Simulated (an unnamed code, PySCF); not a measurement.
# The cost of calculations on C10H8

C10H8 (SMILES c1ccc2ccccc2c1) has 18 atoms, and is taken here as neutral and with spin multiplicity 1. A run at the CCSD(T)/def2-TZVPP level (422 basis functions) finished in 22 s in the unnamed code, on one NVIDIA H100 GPU and 2 threads of an AMD EPYC 7R13 (Zen 3).

Neighbour distances: C–C 1.37 to 1.42 Å, C–H 1.08 to 1.09 Å. Single points, run with the unnamed code. Each one ran with one NVIDIA H100 GPU and 2 threads of an AMD EPYC 7R13 (Zen 3).

| Method | Basis | Energy (hartree) | Correlation energy (hartree) | HOMO–LUMO gap (eV) | Wall time | Notes |
| --- | --- | --- | --- | --- | --- | --- |
| LDA | def2-TZVPP (422 functions) | −382.47652 | – | 3.45 | 3.2 s |  |
| BLYP-D4 | def2-TZVPP (422 functions) | −385.90840 | – | 3.46 | 3.1 s |  |
| B97M-V | def2-TZVPP (422 functions) | −386.06105 | – | 3.77 | 3.6 s |  |
| r²SCAN-D4 | def2-TZVPP (422 functions) | −385.81018 | – | 3.73 | 4.8 s | also forces |
| CAM-B3LYP-D4 | def2-TZVPP (422 functions) | −385.82350 | – | 7.29 | 2.6 s |  |
| HSE06-D4 | def2-TZVPP (422 functions) | −385.55857 | – | 4.41 | 2.5 s |  |
| PBE0-D4 | def2-TZVPP (422 functions) | −385.58156 | – | 5.16 | 2.7 s |  |
| B2PLYP | def2-TZVPP (422 functions) | −385.68689 | – | – | 3.1 s | 10 frozen orbitals |
| MP2 | def2-QZVPP (810 functions) | −385.16509 | −1.66171 | – | 6.5 s | 10 frozen orbitals |
| RPA@PBE | def2-TZVPP (422 functions) | −385.86433 | −2.45920 | – | 5.5 s | 10 frozen orbitals |
| CCSD(T) | def2-TZVPP (422 functions) | −385.16552 | −1.67770 | – | 22 s | 10 frozen orbitals |

No ratio to LDA/def2-TZVPP is drawn for the higher levels, because of different settings or a GPU on a shared host.

Neighbour distances: C–C 1.37 to 1.42 Å, C–H 1.08 to 1.09 Å. Single points, run with PySCF 2.14.0. Settings: def2-SVP (180 functions). Each run used 1 thread of an Intel Xeon at 2.7 GHz.

| Method | Energy (hartree) | HOMO–LUMO gap (eV) |
| --- | --- | --- |
| PBE | −385.11403 | 3.52 |
| r²SCAN | −385.38408 | 3.77 |
| B3LYP | −385.61742 | 4.86 |

The CCSD(T)/def2-TZVPP run was launched with `dft run in.yaml --threads 2 --pin off --events-out ev --progress --plain --max-ram 22528MiB --backend cuda --devices 0, --max-vram 18GiB`.

Times are wall-clock times, each measured once on a host shared with other jobs, which makes it rough. Other jobs may have used the GPU too. The unnamed code was a development build of December 2026, and later builds may differ in speed. Unless noted, its times include a search for a lower state from other starts. The results hold for the settings shown, and need not be converged.
